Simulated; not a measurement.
# How long does CCSD(T) take for C4H12GeO?

C4H12GeO has 18 atoms, and is taken here as neutral and with spin multiplicity 1. A run at the CCSD(T)/def2-SVP level (162 basis functions) took 66 s, on 4 threads of an Arm Neoverse V1, building on an earlier run. Every run below took under five minutes.

Neighbour distances include: Ge–O 1.80 Å, C–O 1.44 Å, C–C 1.53 to 1.54 Å, Ge–H 1.55 to 1.56 Å. Single points, run with an electronic-structure code. Settings: no search from other starts. Hardware for each run: 4 threads of an Arm Neoverse V1.

| Method | Basis | Energy (hartree) | Correlation energy (hartree) | HOMO–LUMO gap (eV) | Dipole (D) | Wall time | Notes |
| --- | --- | --- | --- | --- | --- | --- | --- |
| PBE-D4 | def2-TZVP (275 functions) | −2311.35661 | – | 5.59 | 1.04 | 4.4 s | started from an earlier run; also forces |
| r²SCAN-D4 | def2-TZVP (275 functions) | −2311.82953 | – | 6.27 | – | 7.5 s | started from an earlier run |
| HF | STO-3G (55 functions) | −2282.23627 | – | 19.50 | – | 0.30 s |  |
| BHLYP-D4 | def2-TZVP (275 functions) | −2311.82501 | – | 10.26 | – | 6.5 s | started from an earlier run |
| CAM-B3LYP-D4 | def2-TZVP (275 functions) | −2311.98756 | – | 10.35 | – | 7.0 s | started from an earlier run |
| PBE0-D4 | def2-TZVP (275 functions) | −2311.44158 | – | 7.98 | – | 7.5 s | started from an earlier run |
| B2PLYP | def2-TZVP (275 functions) | −2311.38756 | – | – | – | 11 s | 14 frozen orbitals; started from an earlier run |
| MP2 | def2-TZVP (275 functions) | −2309.96209 | −1.17842 | – | – | 6.5 s | 14 frozen orbitals; started from an earlier run |
| CCSD(T) | def2-SVP (162 functions) | −2309.36421 | −1.10429 | – | – | 66 s | 14 frozen orbitals; started from an earlier run |

No ratio to PBE-D4/def2-TZVP is drawn for the higher levels, since the runs differ in settings.

The CCSD(T)/def2-SVP run was launched with `dft run in.yaml --threads 4 --pin off --events-out ev --progress --plain --max-ram 4787MiB`.

Each time is the wall time of a single run on a shared host, where other jobs can slow it. The program was a development build of December 2026, and later builds may differ in speed. Results belong to these settings; their convergence is not shown here.
